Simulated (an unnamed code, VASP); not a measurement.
# Timings for CaNbBi2: PBE and r²SCAN

The system is a crystal of composition CaNbBi2. A run at the r²SCAN level (8 atoms, 8×8×3 k mesh) needed 21 min in VASP, with 1 MPI rank on an Intel Xeon (Emerald Rapids).

Cell: 8 atoms, space group P4/nmm, edges of 4.517, 4.517 and 11.121 Å, angles of 90°, 28.36 Å³ per atom. Single point with forces and stress, computed with VASP 6.6.1. Settings: plane waves to 550 eV with PAW (Bi_d, Ca_sv, Nb_sv); an 8×8×3 k mesh; no spin polarisation. r²SCAN took 21 min with 1 MPI rank on an Intel Xeon (Emerald Rapids). Result: no gap, pressure −0.8 GPa, largest force 0.951 eV/Å.

The forces show that the atoms are well away from equilibrium. The time of r²SCAN includes a first step with PBE, which took 5.6 min.

Another cell: 8 atoms, space group P4/nmm, edges of 4.498, 4.498 and 11.074 Å, angles of 90°, 28.00 Å³ per atom. Single point with forces, stress, bands on a path, DOS, Bader charges, populations and fields on a grid, computed with the unnamed code. Settings: plane waves to 420 eV with PAW; an 8×8×3 k mesh; no spin polarisation; started from an earlier run. PBE result: no gap, pressure 0.9 GPa, largest force 1.287 eV/Å.

The forces show that the atoms are well away from equilibrium.

Each step of the r²SCAN run was launched with `mpirun -np 1 vasp_std > vasp.out`.

Times are wall-clock times, each measured once on a host shared with other jobs, which makes it rough. The results hold for the settings shown, and need not be converged.
